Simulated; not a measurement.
The cost of calculations on C6H5FSe

C6H5FSe (SMILES C=Cc1cc[se]c1F) has 13 atoms, and is taken here as neutral and with spin multiplicity 1. A run at the CCSD(T)/def2-SVP level (155 basis functions) took 2.8 min, on 2 threads of an Arm Neoverse V1. Every run below took under five minutes.

Neighbour distances: C–Se 1.88 Å, C–F 1.33 Å, C–C 1.34 to 1.46 Å, C–H 1.09 Å. Single points, run with an electronic-structure code. Hardware for each run: 2 threads of an Arm Neoverse V1.

Method   Basis                       Energy (hartree)  Correlation energy (hartree)  Wall time  Notes
MP2      def2-TZVPP (335 functions)  −2730.93206       −1.46812                      44 s       16 frozen orbitals
CCSD(T)  def2-SVP (155 functions)    −2730.07273       −1.28749                      2.8 min    16 frozen orbitals

No ratio is drawn from the two times, since the runs differ in settings.

Another geometry was used too. Neighbour distances: C–Se 1.86 Å, C–F 1.34 Å, C–C 1.33 to 1.45 Å, C–H 1.07 to 1.08 Å. Single point, computed with an electronic-structure code. Settings: def2-SVP (155 functions); no search from other starts. r²SCAN-D4 took 3.3 s on 2 threads of an Intel Xeon at 2.7 GHz. Result: energy −2732.26808 hartree, HOMO–LUMO gap 3.79 eV.

The CCSD(T)/def2-SVP run was launched with:
    dft run input.yaml --threads 2 --pin off --max-ram 5220MiB --events-out events.jsonl --progress --plain --runs-dir runs

Each time is the wall time of a single run on a shared host, where other jobs can slow it. The times of the program are those of a development build of December 2026. Unless noted, its times include a search for a lower state from other starts. The results hold for the settings shown, and need not be converged.
